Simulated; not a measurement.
How long does r²SCAN take for InSnSi2H3?

InSnSi2H3 has 7 atoms, and is taken here with a charge of +1 and with spin multiplicity 2. A run at the r²SCAN-D4/def2-SVP level (103 basis functions) finished in 5.4 s, on 2 threads of an Intel Xeon Platinum 8259CL (Cascade Lake). Every run below took under a minute.

Neighbour distances: Sn–Si 2.69 Å, Si–Si 2.31 Å. No bond of normal length joins its 5 pieces, which come within 1.91 Å. Single points, computed with an electronic-structure code. Settings: unrestricted. Hardware for each run: 2 threads of an Intel Xeon Platinum 8259CL (Cascade Lake).

Method     Basis                     Energy (hartree)  Wall time  Notes
r²SCAN-D4  def2-SVP (103 functions)  −984.70505        5.4 s      no search from other starts; core potential
HF         STO-3G (75 functions)     −12218.60368      32 s

No cost ratio is given, since the runs differ in settings. ⟨S²⟩ of the unrestricted determinant reaches 1.93, against 0.75 for a pure spin state.

The r²SCAN-D4/def2-SVP run was launched with:
    dft run input.yaml --threads 2 --pin off --max-ram 4350MiB --events-out events.jsonl --progress --plain --runs-dir runs

Times are wall-clock times, each measured once on a shared host, where other jobs can slow it. The program was a development build of December 2026, and later builds may differ in speed. Unless noted, its times include a search for a lower state from other starts. Results belong to these settings; their convergence is not shown here.
